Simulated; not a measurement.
# What PBE and PBE0 cost for C8H16GeO4

C8H16GeO4 has 29 atoms, and is taken here as neutral and with spin multiplicity 3, which need not be its ground state. A run at the PBE0-D4/def2-TZVP level (516 basis functions) needed 14 s, on one NVIDIA H100 GPU and 2 threads of an AMD EPYC 7R13 (Zen 3). Every run below took under a minute.

Neighbour distances include: Ge–O 1.86 Å, Ge–C 1.96 Å, C–O 1.22 to 1.35 Å, C–C 1.51 to 1.53 Å. Single points, computed with an electronic-structure code. Settings: def2-TZVP (516 functions); unrestricted; no search from other starts; density fitting. Hardware for each run: one NVIDIA H100 GPU and 2 threads of an AMD EPYC 7R13 (Zen 3).
- PBE-D4 (started from an earlier run): 15 s; energy −2691.53187 hartree
- r²SCAN-D4 (started from an earlier run): 13 s; energy −2692.22808 hartree
- PBE0-D4: 14 s; energy −2691.61507 hartree

No ratio to PBE-D4 is drawn for r²SCAN-D4 or PBE0-D4, because of different settings or a start from an earlier run.

The PBE0-D4 run was launched with `dft run in.yaml --threads 2 --pin off --events-out ev --progress --plain --max-ram 32768MiB --backend cuda --devices 0, --max-vram 18GiB`.

Each time is the wall time of a single run on a shared host, where other jobs can slow it. Other jobs may have used the GPU too. The program was a development build of December 2026, and later builds may differ in speed. The results hold for the settings shown, and need not be converged.
